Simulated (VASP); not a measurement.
# KCl at 2 levels of theory: results, times and hardware

The system is a periodic cell of composition KCl. A run at the r²SCAN level (2 atoms, 5×5×5 shifted k mesh) needed 96 s in VASP, with 1 MPI rank on an Intel Xeon 6975P-C (Granite Rapids).

Cell: 2 atoms, edges of 4.473, 4.444 and 4.407 Å, angles of 59.3°, 60° and 59.5°, 30.68 Å³ per atom. Single points with forces and stress, run with VASP 6.6.1. Settings: plane waves to 520 eV with PAW (Cl, K_sv); a 5×5×5 shifted k mesh; no spin polarisation.

| Method | Gap (eV) | Pressure (GPa) | Largest force (eV/Å) | Wall time | Hardware |
| --- | --- | --- | --- | --- | --- |
| PBEsol | 5.44 | 0.8 | 0.550 | 60 s | 1 MPI rank, Intel Xeon Platinum 8559C (Emerald Rapids) |
| r²SCAN | 6.23 | 1.3 | 0.653 | 96 s | 1 MPI rank, Intel Xeon 6975P-C (Granite Rapids) |

No ratio is drawn from the two times, since the runs differ in hardware. From PBEsol to r²SCAN the gap goes from 5.44 to 6.23 eV. The forces show that the atoms are well away from equilibrium. The time of r²SCAN includes a first step with PBE, which took 21 s. A busy host probably lengthened the run of r²SCAN.

Each step of the r²SCAN run was launched with `mpirun -np 1 vasp_std > vasp.out`.

Times are wall-clock times, each measured once on a host shared with other jobs, which makes it rough. Gaps are read on the k mesh, which can miss the band edges. Results belong to these settings; their convergence is not shown here.
